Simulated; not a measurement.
# Li8HF7 at 2 levels of theory: results, times and hardware

The system is a periodic cell of composition Li8HF7. A run at the HSE06 level (64 atoms, 1×1×1 shifted k mesh) finished in 9.4 s, on one NVIDIA GB300 GPU and 8 threads of an Arm Neoverse V2. Every run below took under ten seconds.

Cell: 64 atoms, space group P1, edges of 8.017 Å, angles of 90°, 8.05 Å³ per atom. Single point with forces, populations and analysis of states, computed with an electronic-structure code. Settings: plane waves to 420 eV with PAW; a 1×1×1 shifted k mesh; no spin polarisation; symmetry off. HSE06 took 9.4 s on one NVIDIA GB300 GPU and 8 threads of an Arm Neoverse V2. Result: gap 8.44 eV, largest force 0.018 eV/Å.

Starting cell: 64 atoms, space group P1, edges of 8.009 Å, angles of 90°, 8.03 Å³ per atom. Relaxation of the atoms and part of the cell, computed with an electronic-structure code. Further output: populations. Settings: plane waves to 420 eV with PAW; a 1×1×1 shifted k mesh; no spin polarisation; symmetry off. PBEsol took 4.5 s on one NVIDIA GB300 GPU and 8 threads of an Arm Neoverse V2. Result: relaxed volume 8.05 Å³/atom, gap 6.70 eV.

The HSE06 run was launched with `dft run in.yaml --threads 8 --pin off --max-ram 118750MiB --runs-dir r --events-out ev --progress --plain --backend cuda --devices 0,`.

Each time is the wall time of a single run on a host shared with other jobs, which makes it rough. Other jobs may have used the GPU too. The program was a development build of December 2026, and later builds may differ in speed. Gaps are read on the k mesh, which can miss the band edges. The 1×1×1 mesh is coarse, and a denser one would cost more. The results hold for the settings shown, and need not be converged.
